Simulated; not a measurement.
LiCu4: results and run times by method

LiCu4 has 5 atoms, and is taken here with a charge of −1 and with spin multiplicity 1. A run at the CCSD(T)/def2-TZVPD level (209 basis functions) needed 4.0 min, on 4 threads of an Arm Neoverse V2, building on an earlier run. Every run below took under five minutes.

Neighbour distances: Cu–Cu 2.36 to 2.86 Å, Li–Cu 2.39 to 2.49 Å. Single points, computed with an electronic-structure code. Hardware for each run: 4 threads of an Arm Neoverse V2.

Method     Basis                       Energy (hartree)  Correlation energy (hartree)  HOMO–LUMO gap (eV)  Wall time  Notes
PBE-D4     def2-TZVPD (209 functions)  −6568.79518       –                             0.81                4.7 s      no search from other starts; started from an earlier run; also forces
revPBE-D4  def2-TZVPD (209 functions)  −6569.38635       –                             0.80                4.4 s      no search from other starts; started from an earlier run
r²SCAN-D4  def2-TZVPD (209 functions)  −6569.70348       –                             1.03                10 s       no search from other starts; started from an earlier run
B3LYP-D4   def2-TZVPD (209 functions)  −6569.96478       –                             1.59                8.5 s      no search from other starts; started from an earlier run
PBE0-D4    def2-TZVPD (209 functions)  −6568.74194       –                             1.78                9.5 s      no search from other starts; started from an earlier run
ωB97M-V    def2-TZVPD (209 functions)  −6569.34964       –                             3.99                25 s       no search from other starts; started from an earlier run
B2PLYP     def2-mTZVP (140 functions)  −6568.62421       –                             –                   27 s       20 frozen orbitals; also forces
RPA@PBE    def2-TZVPD (209 functions)  −6565.30677       −2.34773                      –                   11 s       36 frozen orbitals; no search from other starts; started from an earlier run
CCSD(T)    def2-TZVPD (209 functions)  −6564.89043       −1.71178                      –                   4.0 min    36 frozen orbitals; no search from other starts; started from an earlier run

No ratio to PBE-D4/def2-TZVPD is drawn for the higher levels, since the runs differ in settings. The highest filled level lies above zero in at least one run, where the extra charge is then held only by the finite basis.

The CCSD(T)/def2-TZVPD run was launched with:
    dft run in.yaml --threads 4 --pin off --events-out ev --progress --plain --max-ram 4787MiB

Times are wall-clock times, each measured once on a host shared with other jobs, which makes it rough. The times of the program are those of a development build of December 2026. Unless noted, its times include a search for a lower state from other starts. Results belong to these settings; their convergence is not shown here.
